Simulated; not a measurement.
# CH6Si3: results and run times by method

CH6Si3 (SMILES C1[Si][SiH2][SiH2]1) has 10 atoms, and is taken here as neutral and with spin multiplicity 1. A run at the CCSD(T)/def2-SVP level (98 basis functions) finished in 15 s, on 2 threads of an Intel Xeon at 2.5 GHz (Skylake/Cascade Lake). Every run below took under a minute.

Neighbour distances: Si–Si 2.34 to 2.43 Å, Si–C 1.91 to 1.92 Å, Si–H 1.49 to 1.50 Å, C–H 1.10 to 1.11 Å. Single points, computed with an electronic-structure code. Each run used 2 threads of an Intel Xeon at 2.5 GHz (Skylake/Cascade Lake).
- MP2 (def2-TZVPP, 241 functions; 16 frozen orbitals): 21 s; energy −908.64693 hartree, correlation energy −0.51817 hartree
- CCSD(T) (def2-SVP, 98 functions; 16 frozen orbitals): 15 s; energy −908.27845 hartree, correlation energy −0.49738 hartree

No ratio is drawn from the two times, since the runs differ in settings.

Another geometry was used too. Neighbour distances: Si–Si 2.33 to 2.36 Å, Si–C 1.93 to 1.96 Å, Si–H 1.47 to 1.48 Å, C–H 1.09 Å. Single point, computed with an electronic-structure code. Settings: def2-SVP (98 functions); no search from other starts. r²SCAN-D4 took 5.2 s on 2 threads of an Intel Xeon at 2.5 GHz (Skylake/Cascade Lake). Result: energy −909.70311 hartree.

The CCSD(T)/def2-SVP run was launched with `dft run input.yaml --threads 2 --pin off --max-ram 4350MiB --events-out events.jsonl --progress --plain --runs-dir runs`.

Each time is the wall time of a single run on a host shared with other jobs, which makes it rough. The times of the program are those of a development build of December 2026. Unless noted, its times include a search for a lower state from other starts. Results belong to these settings; their convergence is not shown here.
